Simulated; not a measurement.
# How long does CCSD(T) take for H2SeSO?

H2SeSO has 5 atoms, and is taken here as neutral and with spin multiplicity 1. A run at the CCSD(T)/def2-TZVPP level (149 basis functions) needed 30 s, on 2 threads of an Arm Neoverse V2. Every run below took under a minute.

Neighbour distances: Se–S 2.17 Å, Se–O 1.80 Å, S–H 1.35 Å, O–H 0.96 Å. Single points, computed with an electronic-structure code. Settings: def2-TZVPP (149 functions). Hardware for each run: 2 threads of an Arm Neoverse V2.

| Method | Energy (hartree) | Correlation energy (hartree) | HOMO–LUMO gap (eV) | Wall time | Notes |
| --- | --- | --- | --- | --- | --- |
| PBE-D4 | −2875.61733 | – | – | 1.4 s |  |
| r²SCAN-D4 | −2876.14200 | – | – | 3.6 s |  |
| B3LYP-D4 | −2876.27615 | – | – | 2.3 s |  |
| PBE0-D4 | −2875.71665 | – | 5.94 | 2.0 s |  |
| ωB97M-V | −2876.03487 | – | – | 7.5 s |  |
| CCSD(T) | −2874.17867 | −0.74446 | – | 30 s | 15 frozen orbitals |

At the same numerical settings on the same kind of machine, r²SCAN-D4 took about 2.6 times as long as PBE-D4, ωB97M-V about 5.4 times and CCSD(T) about 21 times.

The CCSD(T) run was launched with `dft run in.yaml --threads 2 --pin off --events-out ev --progress --plain --max-ram 4352MiB`.

Times are wall-clock times, each measured once on a host shared with other jobs, which makes it rough. The program was a development build of December 2026, and later builds may differ in speed. Unless noted, its times include a search for a lower state from other starts. Results belong to these settings; their convergence is not shown here.
